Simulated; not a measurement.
# ZnBGePH3: results and run times by method

ZnBGePH3 has 7 atoms, and is taken here with a charge of +1 and with spin multiplicity 1. A run at the r²SCAN-D4/def2-SVP level (110 basis functions) needed 2.0 s, on 2 threads of an Intel Xeon at 2.7 GHz.

Neighbour distances include: Zn–Ge 2.53 Å, Ge–P 2.74 Å, Zn–P 2.62 Å, B–Ge 2.08 Å. Single points, run with an electronic-structure code. Each run used 2 threads of an Intel Xeon at 2.7 GHz.
- r²SCAN-D4 (def2-SVP, 110 functions; no search from other starts): 2.0 s; energy −4223.40156 hartree
- HF (STO-3G, 53 functions): 3.9 s; energy −4171.88320 hartree

No cost ratio is given, since the runs differ in settings.

The r²SCAN-D4/def2-SVP run was launched with `dft run input.yaml --threads 2 --pin off --max-ram 4350MiB --events-out events.jsonl --progress --plain --runs-dir runs`.

Each time is the wall time of a single run on a host shared with other jobs, which makes it rough. The program was a development build of December 2026, and later builds may differ in speed. Unless noted, its times include a search for a lower state from other starts. Results belong to these settings; their convergence is not shown here.
